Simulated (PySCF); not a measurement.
# How long does PBE0 take for C4H2FO3S?

C4H2FO3S (SMILES C#CC(=CF)S(=O)(=O)[O-]) has 11 atoms, and is taken here with a charge of −1 and with spin multiplicity 1. An NMR calculation at the PBE0/6-311G** level (182 basis functions) needed 36 s in PySCF, on 1 thread of an Intel Xeon Platinum 8488C (Sapphire Rapids). Every run below took under five minutes.

Neighbour distances include: S–O 1.45 to 1.46 Å, C–S 1.85 Å, C–F 1.37 Å, C–C 1.20 to 1.39 Å. NMR calculations, run with PySCF 2.14.0 (with in-house routines). Settings: density fitting. Each one ran with 1 thread of an Intel Xeon Platinum 8488C (Sapphire Rapids).
- LC-ωPBE (aug-cc-pVDZ, 229 functions; also fields on a grid): 60 s; mean C shielding 89.2 ppm, mean H shielding 26.43 ppm, HOMO–LUMO gap 8.74 eV
- PBE0 (6-311G**, 182 functions): 36 s; mean C shielding 75.7 ppm, mean H shielding 26.96 ppm, HOMO–LUMO gap 5.41 eV

No cost ratio is given, since the runs differ in settings.

Each time is the wall time of a single run on a host shared with other jobs, which makes it rough. Results belong to these settings; their convergence is not shown here.
